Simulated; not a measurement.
How long does CCSD(T) take for CH2OS2?

CH2OS2 (SMILES S=COS) has 6 atoms, and is taken here as neutral and with spin multiplicity 1. A run at the CCSD(T)/def2-TZVPP level (174 basis functions) needed 14 s, on 2 threads of an Intel Xeon 6975P-C (Granite Rapids). Every run below took under a minute.

Neighbour distances include: S–O 1.68 Å, C–S 1.62 Å, C–O 1.32 Å, S–H 1.36 Å. Single points, run with an electronic-structure code. Settings: def2-TZVPP (174 functions). Hardware for each run: 2 threads of an Intel Xeon 6975P-C (Granite Rapids).

Method     Energy (hartree)  Correlation energy (hartree)  HOMO–LUMO gap (eV)  Wall time  Notes
PBE-D4     −910.49253        –                             –                   1.0 s
r²SCAN-D4  −910.83457        –                             –                   1.8 s
B3LYP-D4   −910.98826        –                             –                   1.4 s
PBE0-D4    −910.54428        –                             5.45                1.6 s
ωB97M-V    −910.86424        –                             –                   3.4 s
CCSD(T)    −909.78322        −0.81536                      –                   14 s       12 frozen orbitals

On like hardware and at like settings, r²SCAN-D4 took about 1.8 times as long as PBE-D4, ωB97M-V about 3.4 times and CCSD(T) about 14 times.

The CCSD(T) run was launched with:
    dft run in.yaml --threads 2 --pin off --events-out ev --progress --plain --max-ram 4352MiB

Times are wall-clock times, each measured once on a host shared with other jobs, which makes it rough. The program was a development build of December 2026, and later builds may differ in speed. Unless noted, its times include a search for a lower state from other starts. The results hold for the settings shown, and need not be converged.
